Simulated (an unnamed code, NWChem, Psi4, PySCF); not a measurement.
# How long does CCSD(T) take for CH5O?

CH5O (SMILES C[OH2+]) has 7 atoms, and is taken here with a charge of +1 and with spin multiplicity 1.

Neighbour distances: C–O 1.50 Å, O–H 0.97 Å, C–H 1.09 Å. Single points, computed with the unnamed code.

| Method | Basis | Energy (hartree) | Correlation energy (hartree) | Wall time | Hardware | Notes |
| --- | --- | --- | --- | --- | --- | --- |
| BLYP | STO-3G (15 functions) | −114.48378 | – | 0.95 s | 1 thread, Arm Neoverse V1 |  |
| PBE | STO-3G (15 functions) | −114.40455 | – | 0.95 s | 1 thread, Arm Neoverse V1 |  |
| r²SCAN | STO-3G (15 functions) | −114.49653 | – | 2.0 s | 1 thread, Arm Neoverse V1 |  |
| HF | STO-3G (15 functions) | −113.92848 | – | 0.08 s | 1 thread, Arm Neoverse V1 |  |
| HSE06 | STO-3G (15 functions) | −114.42918 | – | 1.2 s | 1 thread, Arm Neoverse V1 |  |
| PBE0 | STO-3G (15 functions) | −114.43506 | – | 0.95 s | 1 thread, Arm Neoverse V1 |  |
| ωB97M-V | STO-3G (15 functions) | −114.53295 | – | 17 s | 1 thread, Arm Neoverse V1 |  |
| B2PLYP | STO-3G (15 functions) | −114.37517 | – | 1.2 s | 1 thread, Arm Neoverse V1 | 2 frozen orbitals |
| MP2 | STO-3G (15 functions) | −114.02596 | −0.09748 | 0.08 s | 1 thread, Arm Neoverse V1 | 2 frozen orbitals |
| RPA@PBE | STO-3G (15 functions) | −114.12862 | −0.20374 | 1.4 s | 1 thread, Arm Neoverse V1 | 2 frozen orbitals |
| CCSD(T) | STO-3G (15 functions) | −114.05750 | −0.12902 | 0.12 s | 1 thread, Arm Neoverse V1 | 2 frozen orbitals |
| CCSD(T) | 6-31G* (40 functions) | −115.68266 | −0.34442 | 4.2 s | 1 thread, Arm Neoverse N1 | no frozen orbitals; density fitting; also forces |
| CCSDT | STO-3G (15 functions) | −114.05777 | −0.12930 | 0.24 s | 1 thread, Arm Neoverse V1 | 2 frozen orbitals |
| CCSDT(Q) | STO-3G (15 functions) | −114.05779 | −0.12931 | 0.26 s | 1 thread, Arm Neoverse V1 | 2 frozen orbitals |
| CCSDTQ | STO-3G (15 functions) | −114.05778 | −0.12931 | 4.2 s | 1 thread, Arm Neoverse V1 | 2 frozen orbitals |
| full CI | STO-3G (15 functions) | −114.05778 | – | 13 s | 1 thread, Arm Neoverse V1 | 2 frozen orbitals |

With matching settings and hardware, B2PLYP/STO-3G took about 0.61 times as long as r²SCAN/STO-3G, RPA@PBE/STO-3G about 0.69 times and full CI/STO-3G about 6.3 times. A ratio under one can come from fewer iterations or a quieter host. No ratio to r²SCAN/STO-3G is drawn for some of the others, because of different hardware or settings or a very short run. CCSDTQ/STO-3G lies 0.28 millihartree below CCSD(T)/STO-3G.

The geometry is the same as above. Single points, run with PySCF 2.14.0. Settings: STO-3G (15 functions).

| Method | Energy (hartree) | Correlation energy (hartree) | HOMO–LUMO gap (eV) | Hardware | Notes |
| --- | --- | --- | --- | --- | --- |
| PBE | −114.40455 | – | 9.73 | 1 thread, Arm Neoverse V1 |  |
| r²SCAN | −114.49654 | – | 10.79 | 1 thread, Arm Neoverse V1 |  |
| HF | −113.92848 | – | 24.25 | 1 thread, Intel Xeon at 2.5 GHz (Skylake/Cascade Lake) | also forces |
| B3LYP | −114.54859 | – | 12.72 | 1 thread, Arm Neoverse V1 |  |
| B2PLYP | −114.37517 | – | – | 1 thread, Arm Neoverse V1 | 2 frozen orbitals |
| MP2 | −114.02596 | −0.09748 | – | 1 thread, Arm Neoverse N1 | 2 frozen orbitals |
| CISD | −114.05056 | −0.12208 | – | 1 thread, Arm Neoverse N1 | 2 frozen orbitals |
| CCSD(T) | −114.05750 | −0.12902 | – | 1 thread, Arm Neoverse N1 | 2 frozen orbitals |
| CCSDTQ | −114.05778 | −0.12931 | – | 1 thread, Arm Neoverse V1 | 2 frozen orbitals |

CCSDTQ lies 0.28 millihartree below CCSD(T).

The geometry is the same as above. Single points, run with NWChem 7.3.0. Each run used 1 thread of an Intel Xeon Platinum 8488C (Sapphire Rapids).

| Method | Basis | Energy (hartree) | HOMO–LUMO gap (eV) | Notes |
| --- | --- | --- | --- | --- |
| TPSS | def2-SVPD (83 functions) | −115.95924 | – | also forces |
| B3LYP | 6-31G* (38 functions) | −116.01326 | 10.73 | also forces |
| B2PLYP | 3-21G (28 functions) | −115.23183 | – | 2 frozen orbitals |

No ratio to TPSS/def2-SVPD is drawn for B3LYP/6-31G* or B2PLYP/3-21G, since the runs differ in settings.

The geometry is the same as above. Single points, computed with Psi4 1.11.

| Method | Basis | Energy (hartree) | Correlation energy (hartree) | HOMO–LUMO gap (eV) | Hardware | Notes |
| --- | --- | --- | --- | --- | --- | --- |
| PBE | def2-TZVP (92 functions) | −115.92520 | – | 8.25 | 1 thread, AMD EPYC 9R45 (Zen 5) |  |
| r²SCAN | def2-TZVP (92 functions) | −116.00124 | – | 9.40 | 1 thread, AMD EPYC 9R45 (Zen 5) | also forces |
| B3LYP | 6-31G* (40 functions) | −116.01539 | – | 10.70 | 1 thread, AMD EPYC 7B13 (Zen 3) | Cartesian functions; also forces |
| MP2 | pcSseg-1 (59 functions) | −115.67810 | −0.34860 | – | 1 thread, AMD EPYC 7B13 (Zen 3) | 2 frozen orbitals; density fitting; density fitting for correlation |
| CCSD(T) | def2-TZVP (92 functions) | −115.84048 | −0.44235 | – | 1 thread, Intel Xeon Platinum 8259CL (Cascade Lake) | 2 frozen orbitals |

No ratio to PBE/def2-TZVP is drawn for the higher levels, since the runs differ in hardware or settings.

The CCSD(T)/def2-TZVP run was launched with `psi4 -n 1 ch5o.dat ch5o.out`.

Times are wall-clock times, each measured once on a shared host, where other jobs can slow it. The unnamed code was a development build of December 2026, and later builds may differ in speed. Unless noted, its times include a search for a lower state from other starts. Results belong to these settings; their convergence is not shown here.
